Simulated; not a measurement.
# WS2 at 3 levels of theory: results, times and hardware

The system is a periodic cell of composition WS2. A run at the HSE06 level (72 atoms, 1×1×1 shifted k mesh) took 31 s, on one NVIDIA H100 GPU and 4 threads of an AMD EPYC 7R13 (Zen 3). Every run below took under a minute.

Cell: 72 atoms, space group P6_3/mmc, edges of 10.833, 10.833 and 12.165 Å, angles of 90°, 90° and 120°, 17.17 Å³ per atom. Single points with forces, run with an electronic-structure code. Settings: a 1×1×1 shifted k mesh; no spin polarisation. Each one ran with one NVIDIA H100 GPU and 4 threads of an AMD EPYC 7R13 (Zen 3).

| Method | Basis | Gap (eV) | Pressure (GPa) | Largest force (eV/Å) | Wall time | Notes |
| --- | --- | --- | --- | --- | --- | --- |
| PBE | PAW (an earlier set), 420 eV | 2.04 | – | 0.438 | 1.8 s |  |
| r²SCAN | PAW (an earlier set), 500 eV | 2.17 | 6.3 | 0.174 | 3.2 s | also stress |
| HSE06 | PAW (an earlier set), 420 eV | 2.65 | 3.7 | 0.053 | 31 s | also stress |

No ratio to PBE is drawn for r²SCAN or HSE06, since the runs differ in settings. From PBE to HSE06 the gap goes from 2.04 to 2.65 eV.

Times are wall-clock times, each measured once on a shared host, where other jobs can slow it. Other jobs may have used the GPU too. The times of the program are those of a development build of December 2026. Gaps are read on the k mesh, which can miss the band edges. The results hold for the settings shown, and need not be converged.
